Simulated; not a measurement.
# How long does r²SCAN take for Hf2Br3?

The system is a crystal of composition Hf2Br3. A run at the r²SCAN level (5 atoms, 12×12×4 k mesh) needed 32 s, on 1 thread of an Intel Xeon 6975P-C (Granite Rapids). Every run below took under five minutes.

Starting cell: 5 atoms, space group P-6m2, edges of 3.383, 3.383 and 12.548 Å, angles of 90°, 90° and 120°, 24.87 Å³ per atom. Relaxation of cell and atoms, computed with an electronic-structure code. Settings: plane waves to 420 eV with PAW; a 12×12×4 k mesh; no spin polarisation. PBE took 2.1 min on 1 thread of an Intel Xeon 6975P-C (Granite Rapids). Result: relaxed volume 25.73 Å³/atom, no gap.

Another cell: 5 atoms, space group P-6m2, edges of 3.380, 3.380 and 13.000 Å, angles of 90°, 90° and 120°, 25.73 Å³ per atom. Single point with forces and stress, run with an electronic-structure code. Settings: plane waves to 500 eV with PAW; a 12×12×4 k mesh; no spin polarisation. r²SCAN took 32 s on 1 thread of an Intel Xeon 6975P-C (Granite Rapids). Result: no gap, pressure −1.0 GPa, largest force 0.111 eV/Å.

The r²SCAN run was launched with `dft run input.yaml --threads 1 --pin off --max-ram 2560MiB --backend cpu --events-out ev --progress --plain --runs-dir out`.

Times are wall-clock times, each measured once on a shared host, where other jobs can slow it. The times of the program are those of a development build of December 2026. The results hold for the settings shown, and need not be converged.
